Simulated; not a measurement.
# BNH2SF at 2 levels of theory: results, times and hardware

BNH2SF (SMILES [NH]B(F)S) has 6 atoms, and is taken here as neutral and with spin multiplicity 2. A run at the r²SCAN-D4/def2-SVP level (70 basis functions) took 3.6 s, on 1 thread of an Arm Neoverse V1.

Neighbour distances include: B–S 1.94 Å, B–F 1.31 Å, B–N 1.32 Å, S–H 1.33 Å. Single points, run with an electronic-structure code. Settings: unrestricted. Each run used 1 thread of an Arm Neoverse V1.

| Method | Basis | Energy (hartree) | Wall time | Notes |
| --- | --- | --- | --- | --- |
| r²SCAN-D4 | def2-SVP (70 functions) | −578.50187 | 3.6 s | no search from other starts |
| HF | STO-3G (26 functions) | −570.52144 | 0.28 s |  |

No cost ratio is given, since the runs differ in settings.

The r²SCAN-D4/def2-SVP run was launched with `dft run input.yaml --threads 1 --pin off --max-ram 2610MiB --events-out events.jsonl --progress --plain --runs-dir runs`.

Each time is the wall time of a single run on a shared host, where other jobs can slow it. The times of the program are those of a development build of December 2026. Unless noted, its times include a search for a lower state from other starts. Results belong to these settings; their convergence is not shown here.
